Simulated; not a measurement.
# What PBE and PBE-QIDH cost for C7H5FeN2O2

C7H5FeN2O2 has 17 atoms, and is taken here with a charge of +2 and with spin multiplicity 2. A run at the PBE-QIDH/def2-TZVP level (416 basis functions) finished in 8.5 s, on one NVIDIA H100 GPU and 2 threads of an AMD EPYC 7R13 (Zen 3), building on an earlier run.

Neighbour distances include: Fe–N 1.85 Å, Fe–C 1.79 to 2.13 Å, C–O 1.15 Å, N–N 1.12 Å. Single points, computed with an electronic-structure code. Settings: def2-TZVP (416 functions); unrestricted; no search from other starts; density fitting. Hardware for each run: one NVIDIA H100 GPU and 2 threads of an AMD EPYC 7R13 (Zen 3).
- PBE-D4 (started from an earlier run): 6.0 s; energy −1792.20204 hartree
- r²SCAN-D4 (started from an earlier run): 6.5 s; energy −1792.71417 hartree
- LC-ωPBE (started from an earlier run): 6.0 s; energy −1792.40326 hartree
- PBE0-D4: 10 s; energy −1792.14865 hartree
- r²SCANh-D4 (started from an earlier run): 7.5 s; energy −1792.63998 hartree
- PBE-QIDH (16 frozen orbitals; started from an earlier run): 8.5 s; energy −1791.89474 hartree

No ratio to PBE-D4 is drawn for the higher levels, because of different settings or a start from an earlier run. ⟨S²⟩ of the unrestricted determinant reaches 1.08, against 0.75 for a pure spin state.

The PBE-QIDH run was launched with `dft run in.yaml --threads 2 --pin off --events-out ev --progress --plain --max-ram 22528MiB --backend cuda --devices 0, --max-vram 18GiB`.

Times are wall-clock times, each measured once on a host shared with other jobs, which makes it rough. Other jobs may have used the GPU too. The times of the program are those of a development build of December 2026. The results hold for the settings shown, and need not be converged.
